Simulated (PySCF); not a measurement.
# What ωB97X-D and PBE0 cost for C7H9OP

C7H9OP (SMILES COc1cpccc1C) has 18 atoms, and is taken here as neutral and with spin multiplicity 1. An NMR calculation at the PBE0/pcSseg-1 level (205 basis functions) took 21 s in PySCF, on 1 thread of an AMD EPYC 9R45 (Zen 5).

Neighbour distances: C–P 1.73 to 1.74 Å, C–O 1.35 to 1.40 Å, C–C 1.39 to 1.50 Å, C–H 1.09 to 1.10 Å. NMR calculations, computed with PySCF 2.14.0 (with in-house routines). Settings: pcSseg-1 (205 functions); density fitting. Hardware for each run: 1 thread of an AMD EPYC 9R45 (Zen 5).

| Method | Mean C shielding (ppm) | Mean H shielding (ppm) | HOMO–LUMO gap (eV) | Wall time | Notes |
| --- | --- | --- | --- | --- | --- |
| PBE0 | 68.2 | 26.35 | 5.17 | 21 s | continuum solvent, water |
| ωB97X-D | 67.6 | 26.66 | 8.55 | 28 s |  |

No cost ratio is given, since the runs differ in settings.

Times are wall-clock times, each measured once on a host shared with other jobs, which makes it rough. Results belong to these settings; their convergence is not shown here.
